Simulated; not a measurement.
# Timings for BBi4N3: PBE and r²SCAN

The system is a crystal of composition BBi4N3. A run at the r²SCAN level (8 atoms, 8×8×8 k mesh) took 71 s, on 1 thread of an Intel Xeon Platinum 8375C (Ice Lake). Every run below took under five minutes.

Cell: 8 atoms, space group I-42m, edges of 6.805 Å, angles of 130.3°, 130.3° and 73°, 22.39 Å³ per atom. Single points with forces and stress, computed with an electronic-structure code. Settings: an 8×8×8 k mesh; no spin polarisation. Each run used 1 thread of an Intel Xeon Platinum 8375C (Ice Lake).

| Method | Basis | Gap (eV) | Pressure (GPa) | Largest force (eV/Å) | Wall time | Notes |
| --- | --- | --- | --- | --- | --- | --- |
| PBE | PAW, 420 eV | none | 0.0 | 0.006 | 4.2 min | also bands on a path, DOS, Bader charges, populations and fields on a grid |
| r²SCAN | PAW, 500 eV | none | −2.2 | 0.301 | 71 s |  |

No cost ratio is given, since the runs differ in settings.

The r²SCAN run was launched with `dft run input.yaml --threads 1 --pin off --max-ram 2560MiB --backend cpu --events-out ev --progress --plain --runs-dir out`.

Times are wall-clock times, each measured once on a shared host, where other jobs can slow it. The program was a development build of December 2026, and later builds may differ in speed. Results belong to these settings; their convergence is not shown here.
